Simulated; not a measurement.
# C3H5NO: results and run times by method

C3H5NO has 10 atoms, and is taken here with a charge of +1 and with spin multiplicity 2. A run at the B97M-V/6-31G* level (80 basis functions) finished in 10 s, on 2 threads of an Arm Neoverse V2. Every run below took under a minute.

Neighbour distances: C–O 1.36 to 1.46 Å, C–N 1.28 to 1.46 Å, C–C 1.47 to 1.85 Å, C–H 1.09 Å. Single points, run with an electronic-structure code. Settings: unrestricted. Each run used 2 threads of an Arm Neoverse V2.

| Method | Basis | Energy (hartree) | Wall time | Notes |
| --- | --- | --- | --- | --- |
| LDA | STO-3G (30 functions) | −241.68318 | 1.6 s | also forces |
| B97M-V | 6-31G* (80 functions) | −246.86077 | 10 s |  |

No ratio is drawn from the two times, since the runs differ in settings.

The B97M-V/6-31G* run was launched with `dft run in.yaml --threads 2 --pin off --events-out ev --progress --plain --max-ram 4352MiB`.

Times are wall-clock times, each measured once on a shared host, where other jobs can slow it. The program was a development build of December 2026, and later builds may differ in speed. Unless noted, its times include a search for a lower state from other starts. Results belong to these settings; their convergence is not shown here.
